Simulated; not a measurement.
# How long does CCSD(T) take for C2H13NO4SiZr?

C2H13NO4SiZr has 22 atoms, and is taken here as neutral and with spin multiplicity 1. A run at the CCSD(T)/def2-TZVPP level finished in 47 s, on one NVIDIA H100 GPU and 4 threads of an AMD EPYC 7R13 (Zen 3). Every run below took under a minute.

Neighbour distances include: Zr–Si 3.44 Å, Zr–O 1.93 to 2.00 Å, Zr–N 2.49 Å, Si–N 1.81 Å. Single points, computed with an electronic-structure code. Settings: def2-TZVPP; core potential. Each run used one NVIDIA H100 GPU and 4 threads of an AMD EPYC 7R13 (Zen 3).

| Method | Energy (hartree) | Dipole (D) | Wall time | Notes |
| --- | --- | --- | --- | --- |
| PBE-D4 | −776.09589 | 1.34 | 2.3 s | also forces |
| r²SCAN-D4 | −776.49930 | 1.30 | 2.6 s | also forces |
| B3LYP-D4 | −776.80517 | 1.25 | 2.7 s | also forces |
| PBE0-D4 | −776.11084 | 1.22 | 2.4 s | also forces |
| ωB97M-V | −776.45463 | 1.23 | 3.9 s | also forces |
| B2PLYP | −776.20361 | – | 3.0 s |  |
| MP2 | −775.20280 | – | 2.0 s |  |
| CCSD(T) | −775.33121 | – | 47 s |  |

No ratio to PBE-D4 is drawn for the higher levels, because of different settings or a GPU on a shared host.

Times are wall-clock times, each measured once on a shared host, where other jobs can slow it. Other jobs may have used the GPU too. The program was a development build of December 2026, and later builds may differ in speed. Unless noted, its times include a search for a lower state from other starts. Results belong to these settings; their convergence is not shown here.
